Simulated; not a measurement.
Al16N15Se at 3 levels of theory: results, times and hardware

The system is a supercell of composition Al16N15Se with a charge of −1 per cell. A run at the HSE06 level (32 atoms, 1×1×1 shifted k mesh) needed 29 s, on one NVIDIA H100 GPU and 2 threads of an AMD EPYC 7R13 (Zen 3), building on an earlier run.

Cell: 32 atoms, edges of 6.260, 6.260 and 10.035 Å, angles of 90°, 90° and 120°, 10.64 Å³ per atom. Single points with forces, computed with an electronic-structure code. Settings: a 1×1×1 shifted k mesh; no spin polarisation. Each one ran with one NVIDIA H100 GPU and 2 threads of an AMD EPYC 7R13 (Zen 3).

Method  Basis                         Gap (eV)  Largest force (eV/Å)  Wall time  Notes
PBE     PAW (an earlier set), 550 eV  2.08      0.013                 6.0 s
r²SCAN  PAW (an earlier set), 500 eV  2.46      0.109                 3.4 s
HSE06   PAW (an earlier set), 420 eV  3.01      0.115                 29 s       started from an earlier run; also populations and analysis of states

No ratio to PBE is drawn for r²SCAN or HSE06, since the runs differ in settings.

Each time is the wall time of a single run on a host shared with other jobs, which makes it rough. Other jobs may have used the GPU too. The times of the program are those of a development build of December 2026. Gaps lie between the cell's highest filled and lowest empty level on the k mesh. The 1×1×1 mesh is coarse, and a denser one would cost more. The results hold for the settings shown, and need not be converged.
